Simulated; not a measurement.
# BGeSiNH8 at 2 levels of theory: results, times and hardware

BGeSiNH8 has 12 atoms, and is taken here with a charge of +1 and with spin multiplicity 2. A run at the ωB97X-V/x2c-TZVPPall level (264 basis functions) took 14 s, on 4 threads of an Arm Neoverse V2.

Neighbour distances include: Ge–N 2.05 Å, B–Ge 2.08 Å, B–Si 2.00 Å, B–N 1.54 Å. Single point with forces, computed with an electronic-structure code. Settings: x2c-TZVPPall (264 functions); unrestricted; no search from other starts; density fitting. ωB97X-V took 14 s on 4 threads of an Arm Neoverse V2. Result: energy −2472.82953 hartree.

Another geometry was used too. Neighbour distances include: Ge–N 1.93 Å, B–Ge 2.12 Å, B–Si 2.05 Å, B–N 1.42 Å. The geometry need not be a minimum. Single point with forces, run with an electronic-structure code. Settings: def2-TZVP (195 functions); restricted open-shell. ωB97 took 4.2 s on 4 threads of an Arm Neoverse V2. Result: energy −2450.71577 hartree.

The ωB97X-V/x2c-TZVPPall run was launched with `dft run in.yaml --threads 4 --pin off --events-out ev --progress --plain --max-ram 10444MiB`.

Times are wall-clock times, each measured once on a shared host, where other jobs can slow it. The times of the program are those of a development build of December 2026. Unless noted, its times include a search for a lower state from other starts. The results hold for the settings shown, and need not be converged.
